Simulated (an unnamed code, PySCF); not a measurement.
What r²SCAN and CCSD(T) cost for C5H3PS

C5H3PS (SMILES P#Cc1ccsc1) has 10 atoms, and is taken here as neutral and with spin multiplicity 1. A run at the CCSD(T)/def2-SVP level (121 basis functions) finished in 24 s in the unnamed code, on 2 threads of an Intel Xeon at 2.7 GHz.

Neighbour distances: C–S 1.72 to 1.73 Å, C–P 1.56 Å, C–C 1.37 to 1.44 Å, C–H 1.09 Å. Single points, computed with the unnamed code. Each run used 2 threads of an Intel Xeon at 2.7 GHz.

Method   Basis                       Energy (hartree)  Correlation energy (hartree)  Wall time  Notes
MP2      def2-TZVPP (281 functions)  −930.47679        −1.09808                      18 s       15 frozen orbitals
CCSD(T)  def2-SVP (121 functions)    −929.88435        −0.97481                      24 s       15 frozen orbitals

No cost ratio is given, since the runs differ in settings.

Another geometry was used too. Neighbour distances: C–S 1.71 to 1.72 Å, C–P 1.56 Å, C–C 1.35 to 1.43 Å, C–H 1.07 to 1.08 Å. NMR calculation with field gradients, a triplet excitation and fields on a grid, run with PySCF 2.14.0 (with in-house routines). Settings: pcSseg-1 (148 functions); density fitting; PBE0. Result: mean C shielding 43.0 ppm, mean H shielding 24.33 ppm, HOMO–LUMO gap 4.85 eV.

Another geometry was used too. Neighbour distances: C–S 1.71 to 1.73 Å, C–P 1.56 Å, C–C 1.35 to 1.43 Å, C–H 1.07 to 1.08 Å. Single point, run with the unnamed code. Settings: def2-SVP (121 functions); no search from other starts. r²SCAN-D4 took 3.3 s on 2 threads of an Intel Xeon at 2.7 GHz. Result: energy −931.29381 hartree.

The CCSD(T)/def2-SVP run was launched with:
    dft run input.yaml --threads 2 --pin off --max-ram 4350MiB --events-out events.jsonl --progress --plain --runs-dir runs

Each time is the wall time of a single run on a shared host, where other jobs can slow it. The times of the unnamed code are those of a development build of December 2026. Unless noted, its times include a search for a lower state from other starts. Results belong to these settings; their convergence is not shown here.
